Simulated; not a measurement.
# PtO2: results and run times by method

PtO2 has 3 atoms, and is taken here with a charge of −1 and with spin multiplicity 2. A run at the RPA@PBE/def2-TZVPD level (123 basis functions) finished in 20 s, on 4 threads of an Arm Neoverse V1, building on an earlier run. Every run below took under a minute.

Neighbour distances: Pt–O 1.77 Å. Single points, run with an electronic-structure code. Settings: unrestricted; core potential. Each one ran with 4 threads of an Arm Neoverse V1.

| Method | Basis | Energy (hartree) | Correlation energy (hartree) | Wall time | Notes |
| --- | --- | --- | --- | --- | --- |
| LDA | def2-TZVPD (123 functions) | −268.68276 | – | 2.4 s | no search from other starts; started from an earlier run |
| PBE-D4 | def2-TZVPD (123 functions) | −269.80204 | – | 6.0 s | no search from other starts; started from an earlier run |
| B97M-V | def2-TZVPD (123 functions) | −269.81047 | – | 30 s | no search from other starts; started from an earlier run |
| r²SCAN-D4 | def2-TZVPD (123 functions) | −269.87118 | – | 36 s | no search from other starts; started from an earlier run |
| HSE06-D4 | def2-TZVPD (123 functions) | −269.69268 | – | 8.0 s | no search from other starts; started from an earlier run |
| PBE0-D4 | def2-TZVPD (123 functions) | −269.69889 | – | 18 s | started from an earlier run |
| ωB97M-V | def2-mTZVP (84 functions) | −269.68715 | – | 46 s | no search from other starts; also forces |
| B2PLYP | def2-TZVPD (123 functions) | −269.59065 | – | 44 s | 2 frozen orbitals; no search from other starts; started from an earlier run |
| MP2 | def2-TZVPD (123 functions) | −269.03813 | −0.89012 | 3.6 s | 2 frozen orbitals; no search from other starts; started from an earlier run |
| RPA@PBE | def2-TZVPD (123 functions) | −269.45114 | −1.40172 | 20 s | 2 frozen orbitals; no search from other starts; started from an earlier run |

No ratio to PBE-D4/def2-TZVPD is drawn for the higher levels, because of different settings or a start from an earlier run. The highest filled level lies above zero in at least one run, where the extra charge is then held only by the finite basis. ⟨S²⟩ of the unrestricted determinant reaches 1.52, against 0.75 for a pure spin state.

The RPA@PBE/def2-TZVPD run was launched with `dft run in.yaml --threads 4 --pin off --events-out ev --progress --plain --max-ram 3916MiB`.

Times are wall-clock times, each measured once on a host shared with other jobs, which makes it rough. The program was a development build of December 2026, and later builds may differ in speed. Unless noted, its times include a search for a lower state from other starts. The results hold for the settings shown, and need not be converged.
